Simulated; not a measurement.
Si2NH6OBr at 2 levels of theory: results, times and hardware

Si2NH6OBr (SMILES O[SiH](Br)N[SiH3]) has 11 atoms, and is taken here as neutral and with spin multiplicity 3, which need not be its ground state. A run at the PBE0/def2-SVPD level (180 basis functions) needed 30 s, on 2 threads of an Intel Xeon Platinum 8259CL (Cascade Lake).

Neighbour distances include: Si–Br 2.27 Å, Si–O 1.66 Å, Si–N 1.72 to 1.75 Å, Si–H 1.48 to 1.49 Å. Single point, run with an electronic-structure code. Settings: def2-SVPD (180 functions); unrestricted. PBE0 took 30 s on 2 threads of an Intel Xeon Platinum 8259CL (Cascade Lake). Result: energy −3285.37721 hartree.

Another geometry was used too. Neighbour distances include: Si–Br 2.21 Å, Si–O 1.62 Å, Si–N 1.71 to 1.74 Å, Si–H 1.45 to 1.47 Å. Single point, run with an electronic-structure code. Settings: def2-SVP (126 functions); unrestricted; no search from other starts. r²SCAN-D4 took 5.1 s on 2 threads of an Intel Xeon Platinum 8259CL (Cascade Lake). Result: energy −3285.91783 hartree.

The PBE0/def2-SVPD run was launched with:
    dft run input.yaml --threads 2 --pin off --max-ram 5220MiB --events-out events.jsonl --progress --plain --runs-dir runs

Times are wall-clock times, each measured once on a host shared with other jobs, which makes it rough. The program was a development build of December 2026, and later builds may differ in speed. Unless noted, its times include a search for a lower state from other starts. Results belong to these settings; their convergence is not shown here.
